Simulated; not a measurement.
# C2H4FMg at 2 levels of theory: results, times and hardware

C2H4FMg has 8 atoms, and is taken here with a charge of −1 and with spin multiplicity 1. A run at the r²SCAN-D4/def2-SVPD level (116 basis functions) took 1.8 s, on 2 threads of an Arm Neoverse V1. Every run below took under ten seconds.

Neighbour distances include: Mg–F 1.80 Å, Mg–C 2.11 Å, C–C 1.21 Å, Mg–H 1.67 Å. No bond of normal length joins C2H2FMg, H and H, which come within 0.80 Å. Single points, computed with an electronic-structure code. Each one ran with 2 threads of an Arm Neoverse V1.

| Method | Basis | Energy (hartree) | Wall time | Notes |
| --- | --- | --- | --- | --- |
| r²SCAN-D4 | def2-SVPD (116 functions) | −378.22913 | 1.8 s | no search from other starts |
| HF | STO-3G (28 functions) | −372.03016 | 0.10 s |  |

No ratio is drawn from the two times, since the runs differ in settings.

The r²SCAN-D4/def2-SVPD run was launched with `dft run input.yaml --threads 2 --pin off --max-ram 4350MiB --events-out events.jsonl --progress --plain --runs-dir runs`.

Each time is the wall time of a single run on a host shared with other jobs, which makes it rough. The program was a development build of December 2026, and later builds may differ in speed. Unless noted, its times include a search for a lower state from other starts. Results belong to these settings; their convergence is not shown here.
